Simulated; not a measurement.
Timings for Na3S: PBE, CCSD(T) and more

Na3S has 4 atoms, and is taken here with a charge of +1 and with spin multiplicity 5, which need not be its ground state. A run at the CCSD(T)/def2-TZVPP level (138 basis functions) took 19 s, on 4 threads of an AMD EPYC 9R45 (Zen 5), building on an earlier run. Every run below took under a minute.

Neighbour distances: Na–Na 4.14 Å. No bond of normal length joins Na, Na2 and S, which come within 3.45 Å. Single points, run with an electronic-structure code. Settings: unrestricted; no search from other starts. Hardware for each run: 4 threads of an AMD EPYC 9R45 (Zen 5).

Method     Basis                       Energy (hartree)  Correlation energy (hartree)  Wall time  Notes
PBE-D4     def2-TZVP (133 functions)   −884.28925        –                             0.75 s     started from an earlier run
B97M-V     def2-TZVP (133 functions)   −884.57930        –                             2.9 s      started from an earlier run
r²SCAN-D4  def2-TZVP (133 functions)   −884.68126        –                             2.5 s      started from an earlier run
HF         6-31G (52 functions)        −882.85222        –                             0.15 s
B3LYP-D4   def2-TZVP (133 functions)   −884.87197        –                             1.6 s      started from an earlier run
BHLYP-D4   def2-TZVP (133 functions)   −884.79468        –                             1.9 s      started from an earlier run
PBE0-D4    def2-TZVP (133 functions)   −884.36477        –                             1.6 s      started from an earlier run
B2PLYP     def2-TZVP (133 functions)   −884.46579        –                             1.9 s      8 frozen orbitals; started from an earlier run
MP2        def2-TZVP (133 functions)   −883.52102        −0.60387                      0.50 s     8 frozen orbitals; started from an earlier run
RPA@PBE    def2-TZVP (133 functions)   −883.88023        −0.99534                      1.1 s      8 frozen orbitals; started from an earlier run
CCSD(T)    def2-TZVPP (138 functions)  −883.57397        −0.65677                      19 s       8 frozen orbitals; started from an earlier run

No ratio to PBE-D4/def2-TZVP is drawn for the higher levels, because of different settings or a start from an earlier run.

The CCSD(T)/def2-TZVPP run was launched with:
    dft run in.yaml --threads 4 --pin off --events-out ev --progress --plain --max-ram 3916MiB

Times are wall-clock times, each measured once on a shared host, where other jobs can slow it. The program was a development build of December 2026, and later builds may differ in speed. Results belong to these settings; their convergence is not shown here.
